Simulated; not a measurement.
As2Te at 3 levels of theory: results, times and hardware

As2Te has 3 atoms, and is taken here as neutral and with spin multiplicity 3, which need not be its ground state. A run at the PBE0-D4/def2-TZVP level (146 basis functions) finished in 8.0 s, on 2 threads of an Arm Neoverse V1. Every run below took under a minute.

Neighbour distances: As–Te 2.59 Å, As–As 2.30 Å. Single points, run with an electronic-structure code. Settings: def2-TZVP (146 functions); unrestricted; no search from other starts; core potential. Each run used 2 threads of an Arm Neoverse V1.

Method     Energy (hartree)  Wall time  Notes
PBE-D4     −4739.14520       4.0 s      started from an earlier run
r²SCAN-D4  −4739.89949       10 s       started from an earlier run
PBE0-D4    −4739.28378       8.0 s

No ratio to PBE-D4 is drawn for r²SCAN-D4 or PBE0-D4, because of different settings or a start from an earlier run.

The PBE0-D4 run was launched with:
    dft run in.yaml --threads 2 --pin off --events-out ev --progress --plain --max-ram 4352MiB

Each time is the wall time of a single run on a shared host, where other jobs can slow it. The times of the program are those of a development build of December 2026. Results belong to these settings; their convergence is not shown here.
